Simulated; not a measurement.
# How long does CCSD(T) take for GaH2S2?

GaH2S2 (SMILES [SH][Ga][SH]) has 5 atoms, and is taken here as neutral and with spin multiplicity 2. A run at the CCSD(T)/def2-QZVPP level (289 basis functions) finished in 28 s, on one NVIDIA H100 GPU and 2 threads of an AMD EPYC 7R13 (Zen 3).

Neighbour distances: Ga–S 2.23 Å, S–H 1.34 to 1.35 Å. Single points, computed with an electronic-structure code. Settings: unrestricted.

| Method | Basis | Energy (hartree) | Correlation energy (hartree) | Dipole (D) | Wall time | Hardware | Notes |
| --- | --- | --- | --- | --- | --- | --- | --- |
| PBE-D4 | def2-TZVPP (160 functions) | −2721.88347 | – | 1.17 | 2.7 s | 2 threads, AMD EPYC 7R13 (Zen 3) | also forces |
| r²SCAN-D4 | def2-TZVPP (160 functions) | −2722.45043 | – | 1.27 | 7.0 s | 2 threads, AMD EPYC 7R13 (Zen 3) | also forces |
| B3LYP-D4 | def2-TZVPP (160 functions) | −2722.60599 | – | 1.29 | 5.5 s | 2 threads, AMD EPYC 7R13 (Zen 3) | also forces |
| PBE0-D4 | def2-TZVPP (160 functions) | −2721.98569 | – | – | 4.3 s | 2 threads, AMD EPYC 7R13 (Zen 3) |  |
| ωB97M-V | def2-TZVPP (160 functions) | −2722.35952 | – | 1.35 | 14 s | 2 threads, AMD EPYC 7R13 (Zen 3) | also forces |
| B2PLYP | def2-TZVPP (160 functions) | −2721.89127 | – | – | 6.5 s | 2 threads, AMD EPYC 7R13 (Zen 3) | 19 frozen orbitals |
| CCSD(T) | def2-TZVPP (160 functions) | −2720.17385 | −0.61357 | – | 7.5 s | 1 × NVIDIA H100 + 2 threads, AMD EPYC 7R13 (Zen 3) | 19 frozen orbitals |
| CCSD(T) | def2-QZVPP (289 functions) | −2720.49737 | −0.87477 | – | 28 s | 1 × NVIDIA H100 + 2 threads, AMD EPYC 7R13 (Zen 3) | 19 frozen orbitals |

No ratio to PBE-D4/def2-TZVPP is drawn for the higher levels, because of different hardware or settings or searches for a lower state.

The CCSD(T)/def2-QZVPP run was launched with `dft run in.yaml --threads 2 --pin off --events-out ev --progress --plain --max-ram 32768MiB --backend cuda --devices 0, --max-vram 18GiB`.

Each time is the wall time of a single run on a shared host, where other jobs can slow it. Other jobs may have used the GPU too. The program was a development build of December 2026, and later builds may differ in speed. Unless noted, its times include a search for a lower state from other starts. Results belong to these settings; their convergence is not shown here.
